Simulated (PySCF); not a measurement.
# How long does PBE0 take for C5H12PSi?

C5H12PSi (SMILES P[SiH-]C1CCCC1) has 19 atoms, and is taken here with a charge of −1 and with spin multiplicity 1. A TDDFT calculation at the PBE0/def2-SVPD level (244 basis functions) took 43 s in PySCF, on 1 thread of an Arm Neoverse V2. Every run below took under a minute.

Neighbour distances include: Si–P 2.25 Å, Si–C 1.93 Å, C–C 1.52 to 1.54 Å, P–H 1.37 to 1.38 Å. NMR calculation with field gradients and a triplet excitation, computed with PySCF 2.14.0 (with in-house routines). Settings: 3-21G (95 functions); density fitting. WP04 took 12 s on 1 thread of an Intel Xeon Platinum 8488C (Sapphire Rapids). Result: mean C shielding 165.9 ppm, mean H shielding 32.11 ppm, HOMO–LUMO gap 4.74 eV.

Neighbour distances include: Si–P 2.25 Å, Si–C 1.93 Å, C–C 1.52 to 1.54 Å, P–H 1.37 to 1.38 Å. TDDFT calculation with polarisability, run with PySCF 2.14.0 (with in-house routines). Settings: def2-SVPD (244 functions); density fitting. PBE0 (6 singlets and 2 triplets) took 43 s on 1 thread of an Arm Neoverse V2. Result: lowest singlet excitation 2.82 eV, HOMO–LUMO gap 3.51 eV.

Each time is the wall time of a single run on a shared host, where other jobs can slow it. Results belong to these settings; their convergence is not shown here.
